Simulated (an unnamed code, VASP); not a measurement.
# What PBE and HSE06 cost for Y14TaO24

The system is a supercell of composition Y14TaO24 with a charge of −1 per cell. A run at the HSE06 level (39 atoms, 1×1×1 shifted k mesh) finished in 49 s in the unnamed code, on 8 threads of an Arm Neoverse V2.

Cell: 39 atoms, edges of 9.229 Å, angles of 109.5°, 15.52 Å³ per atom. Single points with forces, run with the unnamed code. Settings: no spin polarisation. Hardware for each run: 8 threads of an Arm Neoverse V2.

| Method | Basis | k mesh | Gap (eV) | Largest force (eV/Å) | Wall time |
| --- | --- | --- | --- | --- | --- |
| PBE | PAW (an earlier set), 420 eV | 2×2×2 shifted | 4.07 | 0.022 | 12 s |
| PBEsol | PAW (an earlier set), 420 eV | 1×1×1 shifted | 4.10 | 0.229 | 3.8 s |
| r²SCAN | PAW (an earlier set), 500 eV | 1×1×1 shifted | 4.55 | 0.314 | 6.4 s |
| HSE06 | PAW (an earlier set), 420 eV | 1×1×1 shifted | 5.65 | 0.478 | 49 s |

With matching settings and hardware, HSE06 took about 13 times as long as PBEsol. No ratio to PBEsol is drawn for r²SCAN, since the runs differ in settings. The gap is 1.55 eV wider with HSE06 than with PBEsol.

Cell: 39 atoms, edges of 9.229 Å, angles of 109.5°, 15.52 Å³ per atom. Its atoms' positions may differ from those above. Single point with forces and stress, run with VASP 6.6.1. Settings: plane waves to 520 eV with PAW (O, Ta_pv, Y_sv); a 1×1×1 k mesh; no spin polarisation; PBE0 (PRECFOCK = Fast) on one NVIDIA H100 GPU and 1 MPI rank on an AMD EPYC 7R13 (Zen 3). Result: largest force 0.367 eV/Å.

The HSE06 run was launched with `dft run input.yaml --threads 8 --pin off --max-ram 18841MiB --backend cpu --events-out ev --progress --plain --runs-dir out`.

Each time is the wall time of a single run on a shared host, where other jobs can slow it. The unnamed code was a development build of December 2026, and later builds may differ in speed. Gaps lie between the cell's highest filled and lowest empty level on the k mesh. The 1×1×1 mesh is coarse, and a denser one would cost more. Results belong to these settings; their convergence is not shown here.
